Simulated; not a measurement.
# How long does MP2 take for CH4AlOSi?

CH4AlOSi has 8 atoms, and is taken here as neutral and with spin multiplicity 2. A run at the MP2/def2-SVP level (84 basis functions) needed 1.9 s, on 1 thread of an Arm Neoverse V1. Every run below took under a minute.

Neighbour distances include: Al–Si 2.33 Å, Si–O 1.69 Å, Al–C 2.03 Å, C–O 1.44 Å. Single points, computed with an electronic-structure code. Settings: def2-SVP (84 functions); unrestricted. Hardware for each run: 1 thread of an Arm Neoverse V1.
- PBE: 3.9 s; energy −646.92542 hartree
- r²SCAN: 11 s; energy −647.22886 hartree
- HF: 2.2 s; energy −645.58886 hartree
- B3LYP: 5.4 s; energy −647.38194 hartree
- MP2 (12 frozen orbitals): 1.9 s; energy −646.05079 hartree, correlation energy −0.46194 hartree

No ratio to PBE is drawn for r²SCAN, B3LYP or MP2, because of searches for a lower state.

The MP2 run was launched with `dft run run.yaml --threads 1 --pin off --max-ram 3480MiB --events-out events.jsonl --progress --plain --runs-dir runs`.

Times are wall-clock times, each measured once on a shared host, where other jobs can slow it. The program was a development build of December 2026, and later builds may differ in speed. Unless noted, its times include a search for a lower state from other starts. The results hold for the settings shown, and need not be converged.
